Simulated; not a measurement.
# The cost of calculations on C4H3BrNP

C4H3BrNP (SMILES Brc1cnccp1) has 10 atoms, and is taken here as neutral and with spin multiplicity 1. A run at the CCSD(T)/def2-SVP level (135 basis functions) took 18 s, on 4 threads of an Arm Neoverse V2. Every run below took under a minute.

Neighbour distances include: C–Br 1.90 Å, C–P 1.74 to 1.75 Å, C–N 1.33 to 1.34 Å, C–C 1.40 Å. Single points, computed with an electronic-structure code. Each run used 4 threads of an Arm Neoverse V2.
- MP2 (def2-TZVPP, 287 functions; 19 frozen orbitals): 6.9 s; energy −3122.11639 hartree, correlation energy −1.24415 hartree
- CCSD(T) (def2-SVP, 135 functions; 19 frozen orbitals): 18 s; energy −3121.30054 hartree, correlation energy −1.09507 hartree

No ratio is drawn from the two times, since the runs differ in settings.

Another geometry was used too. Neighbour distances include: C–Br 1.92 Å, C–P 1.74 to 1.75 Å, C–N 1.32 Å, C–C 1.38 Å. Single point, computed with an electronic-structure code. Settings: def2-SVP (135 functions); no search from other starts. r²SCAN-D4 took 1.7 s on 4 threads of an Arm Neoverse V2. Result: energy −3123.74529 hartree.

The CCSD(T)/def2-SVP run was launched with `dft run input.yaml --threads 4 --pin off --max-ram 7830MiB --events-out events.jsonl --progress --plain --runs-dir runs`.

Times are wall-clock times, each measured once on a host shared with other jobs, which makes it rough. The program was a development build of December 2026, and later builds may differ in speed. Unless noted, its times include a search for a lower state from other starts. The results hold for the settings shown, and need not be converged.
